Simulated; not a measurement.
# Ba7Ti8BiO24 at 2 levels of theory: results, times and hardware

The system is a supercell of composition Ba7Ti8BiO24. A run at the r²SCAN level (40 atoms, 1×1×1 shifted k mesh) finished in 3.8 s, on one NVIDIA GB200 GPU and 8 threads of an Arm Neoverse V2. Every run below took under a minute.

Cell: 40 atoms, edges of 7.940 Å, angles of 90°, 12.52 Å³ per atom. Single point with forces, populations and analysis of states, computed with an electronic-structure code. Settings: plane waves to 500 eV with PAW; a 1×1×1 shifted k mesh; spin-polarised; symmetry off. r²SCAN took 3.8 s on one NVIDIA GB200 GPU and 8 threads of an Arm Neoverse V2. Result: gap 0.48 eV, largest force 0.115 eV/Å, net moment 1.00 μB.

Starting cell: 40 atoms, edges of 7.940 Å, angles of 90°, 12.52 Å³ per atom. Its atoms' positions may differ from those above. Relaxation of the atoms, run with an electronic-structure code. Further output: populations. Settings: plane waves to 420 eV with PAW; a 1×1×1 shifted k mesh; spin-polarised; symmetry off. PBEsol took 15 s on one NVIDIA GB200 GPU and 8 threads of an Arm Neoverse V2. Result: gap 0.29 eV, net moment 1.00 μB.

The r²SCAN run was launched with `dft run in.yaml --threads 8 --pin off --max-ram 118750MiB --runs-dir r --events-out ev --progress --plain --backend cuda --devices 0, --max-vram 170GiB`.

Times are wall-clock times, each measured once on a shared host, where other jobs can slow it. Other jobs may have used the GPU too. The times of the program are those of a development build of December 2026. With spin, its times can include a search for a lower state. Gaps lie between the cell's highest filled and lowest empty level on the k mesh. The 1×1×1 mesh is coarse, and a denser one would cost more. The results hold for the settings shown, and need not be converged.
